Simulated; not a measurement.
# The cost of calculations on YAgO2

The system is a crystal of composition YAgO2. A run at the HSE06 level (4 atoms, 4×4×4 k mesh) took 11 s, on 4 threads of an Intel Xeon 6975P-C (Granite Rapids). Every run below took under a minute.

Cell: 4 atoms, space group P4/mmm, edges of 3.435, 3.435 and 4.629 Å, angles of 90°, 13.65 Å³ per atom. Single points with forces and stress, computed with an electronic-structure code. Settings: plane waves to 420 eV with PAW; no spin polarisation. Each one ran with 4 threads of an Intel Xeon 6975P-C (Granite Rapids).
- PBE (6×6×4 mesh): 0.61 s; no gap, pressure 3.1 GPa
- HSE06 (4×4×4 mesh; also fields on a grid): 11 s; gap 0.65 eV, pressure 0.1 GPa

No ratio is drawn from the two times, since the runs differ in settings.

The HSE06 run was launched with `dft run input.yaml --threads 4 --pin off --max-ram 3686MiB --backend cpu --events-out ev --progress --plain --runs-dir out`.

Each time is the wall time of a single run on a host shared with other jobs, which makes it rough. The times of the program are those of a development build of December 2026. Gaps are read on the k mesh, which can miss the band edges. The results hold for the settings shown, and need not be converged.
